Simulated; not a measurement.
# The cost of calculations on Si2H3OCl

Si2H3OCl has 7 atoms, and is taken here as neutral and with spin multiplicity 1. A run at the CCSD(T)/def2-TZVPP level (199 basis functions) needed 64 s, on 2 threads of an Arm Neoverse V2. Every run below took under five minutes.

Neighbour distances include: Si–Cl 2.11 Å, Si–Si 2.65 Å, Si–O 1.66 Å, Si–H 1.65 to 1.72 Å. Single points, run with an electronic-structure code. Settings: def2-TZVPP (199 functions). Hardware for each run: 2 threads of an Arm Neoverse V2.
- PBE-D4: 2.6 s; energy −1115.74659 hartree
- r²SCAN-D4: 5.5 s; energy −1116.17934 hartree
- B3LYP-D4: 3.5 s; energy −1116.36894 hartree
- PBE0-D4: 4.0 s; energy −1115.82974 hartree, HOMO–LUMO gap 4.36 eV
- ωB97M-V: 12 s; energy −1116.21804 hartree
- CCSD(T) (16 frozen orbitals): 64 s; energy −1114.78677 hartree, correlation energy −0.73958 hartree

At the same numerical settings on the same kind of machine, r²SCAN-D4 took about 2.1 times as long as PBE-D4, ωB97M-V about 4.4 times and CCSD(T) about 25 times.

The CCSD(T) run was launched with `dft run in.yaml --threads 2 --pin off --events-out ev --progress --plain --max-ram 4352MiB`.

Times are wall-clock times, each measured once on a host shared with other jobs, which makes it rough. The program was a development build of December 2026, and later builds may differ in speed. Unless noted, its times include a search for a lower state from other starts. Results belong to these settings; their convergence is not shown here.
